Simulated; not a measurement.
Timings for CH6BBrSi: r²SCAN, CCSD(T) and more

CH6BBrSi (SMILES [SiH3]CBBr) has 10 atoms, and is taken here as neutral and with spin multiplicity 1. A run at the CCSD(T)/def2-SVP level (108 basis functions) took 18 s, on 2 threads of an Intel Xeon at 2.5 GHz (Skylake/Cascade Lake). Every run below took under a minute.

Neighbour distances include: B–Br 1.93 Å, Si–C 1.91 Å, B–C 1.54 Å, Si–H 1.49 Å. Single points, run with an electronic-structure code. Each one ran with 2 threads of an Intel Xeon at 2.5 GHz (Skylake/Cascade Lake).

Method   Basis                       Energy (hartree)  Correlation energy (hartree)  HOMO–LUMO gap (eV)  Dipole (D)  Wall time  Notes
PBE0     def2-TZVPD (228 functions)  −2929.76832       –                             6.49                1.62        18 s       also forces
MP2      def2-TZVPP (236 functions)  −2928.14871       −0.68053                      –                   –           14 s       16 frozen orbitals
CCSD(T)  def2-SVP (108 functions)    −2927.60442       −0.62412                      –                   –           18 s       16 frozen orbitals

No ratio to PBE0/def2-TZVPD is drawn for MP2/def2-TZVPP or CCSD(T)/def2-SVP, since the runs differ in settings.

Another geometry was used too. Neighbour distances include: B–Br 1.87 Å, Si–C 1.93 Å, B–C 1.54 Å, Si–H 1.46 Å. Single point, computed with an electronic-structure code. Settings: def2-SVP (108 functions); no search from other starts. r²SCAN-D4 took 11 s on 2 threads of an Intel Xeon at 2.5 GHz (Skylake/Cascade Lake). Result: energy −2929.71333 hartree.

A busy host probably lengthened the run of r²SCAN-D4.

The CCSD(T)/def2-SVP run was launched with:
    dft run input.yaml --threads 2 --pin off --max-ram 4350MiB --events-out events.jsonl --progress --plain --runs-dir runs

Times are wall-clock times, each measured once on a shared host, where other jobs can slow it. The program was a development build of December 2026, and later builds may differ in speed. Unless noted, its times include a search for a lower state from other starts. The results hold for the settings shown, and need not be converged.
